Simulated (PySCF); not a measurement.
# How long does ωB97X take for CNO3Re?

CNO3Re has 6 atoms, and is taken here as neutral and with spin multiplicity 1. A run at the ωB97X level (102 basis functions) needed 4.7 s in PySCF, on 2 threads of an Arm Neoverse V2, building on an earlier run. Every run below took under ten seconds.

Neighbour distances: Re–O 1.69 Å, Re–C 2.05 Å, C–N 1.16 Å. Single points with forces, run with PySCF 2.14.0. Settings: Re def2-SVP with ECP60, O def2-SVP, C def2-SVP, N def2-SVP (102 functions); density fitting; started from an earlier run. Each run used 2 threads of an Arm Neoverse V2.

| Method | Energy (hartree) | HOMO–LUMO gap (eV) | Dipole (D) | Wall time |
| --- | --- | --- | --- | --- |
| BP86 | −396.81084 | 4.03 | 0.76 | 4.2 s |
| revPBE | −396.67098 | 4.04 | 0.77 | 4.3 s |
| M06-L | −396.65719 | 4.41 | 0.83 | 6.1 s |
| ωB97X | −396.54451 | 10.93 | 0.84 | 4.7 s |

No ratio to BP86 is drawn for M06-L or ωB97X, because of a start from an earlier run.

The ωB97X run was launched with `OMP_NUM_THREADS=2 python run.py`.

Each time is the wall time of a single run on a shared host, where other jobs can slow it. The results hold for the settings shown, and need not be converged.
